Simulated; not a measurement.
# The cost of calculations on CH2Cl2Si

CH2Cl2Si (SMILES C=[Si](Cl)Cl) has 6 atoms, and is taken here as neutral and with spin multiplicity 1. A run at the CCSD(T)/def2-TZVP level (154 basis functions) needed 37 s, on 1 thread of an Arm Neoverse V2. Every run below took under a minute.

Neighbour distances: Si–Cl 2.05 Å, Si–C 1.69 Å, C–H 1.08 Å. Single points, run with an electronic-structure code. Each run used 1 thread of an Arm Neoverse V2.

| Method | Basis | Energy (hartree) | Correlation energy (hartree) | HOMO–LUMO gap (eV) | Dipole (D) | Wall time | Notes |
| --- | --- | --- | --- | --- | --- | --- | --- |
| PBE0 | def2-TZVPD (190 functions) | −1248.82825 | – | 5.31 | 0.09 | 10 s | also forces |
| CCSD(T) | def2-TZVP (154 functions) | −1247.77625 | −0.72075 | – | – | 37 s | 16 frozen orbitals |

No cost ratio is given, since the runs differ in settings.

Another geometry was used too. Neighbour distances: Si–Cl 2.00 Å, Si–C 1.75 Å, C–H 1.07 Å. Single point, run with an electronic-structure code. Settings: def2-SVP (78 functions); no search from other starts. r²SCAN-D4 took 2.2 s on 1 thread of an Arm Neoverse V2. Result: energy −1248.72436 hartree.

The CCSD(T)/def2-TZVP run was launched with `dft run input.yaml --threads 1 --pin off --max-ram 2610MiB --events-out events.jsonl --progress --plain --runs-dir runs`.

Each time is the wall time of a single run on a shared host, where other jobs can slow it. The times of the program are those of a development build of December 2026. Unless noted, its times include a search for a lower state from other starts. Results belong to these settings; their convergence is not shown here.
